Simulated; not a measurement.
# CH3FGaS at 3 levels of theory: results, times and hardware

CH3FGaS (SMILES C=[S+][GaH][F]) has 7 atoms, and is taken here with a charge of +1 and with spin multiplicity 1. A run at the CCSD(T)/def2-TZVP level (165 basis functions) took 18 s, on 2 threads of an Intel Xeon 6975P-C (Granite Rapids). Every run below took under a minute.

Neighbour distances include: Ga–S 2.42 Å, Ga–F 1.74 Å, C–S 1.64 Å, Ga–H 1.54 Å. Single points, run with an electronic-structure code. Hardware for each run: 2 threads of an Intel Xeon 6975P-C (Granite Rapids).
- PBE0 (def2-TZVPD, 204 functions; also forces): 3.9 s; energy −2462.08081 hartree, HOMO–LUMO gap 5.27 eV
- CCSD(T) (def2-TZVP, 165 functions; 16 frozen orbitals): 18 s; energy −2460.51512 hartree, correlation energy −0.83501 hartree

No cost ratio is given, since the runs differ in settings.

Another geometry was used too. Neighbour distances include: Ga–S 2.48 Å, Ga–F 1.73 Å, C–S 1.62 Å, Ga–H 1.54 Å. Single point, computed with an electronic-structure code. Settings: def2-SVP (93 functions); no search from other starts. r²SCAN-D4 took 1.2 s on 2 threads of an Intel Xeon 6975P-C (Granite Rapids). Result: energy −2461.95905 hartree, HOMO–LUMO gap 3.55 eV.

The CCSD(T)/def2-TZVP run was launched with `dft run input.yaml --threads 2 --pin off --max-ram 4350MiB --events-out events.jsonl --progress --plain --runs-dir runs`.

Times are wall-clock times, each measured once on a host shared with other jobs, which makes it rough. The times of the program are those of a development build of December 2026. Unless noted, its times include a search for a lower state from other starts. The results hold for the settings shown, and need not be converged.
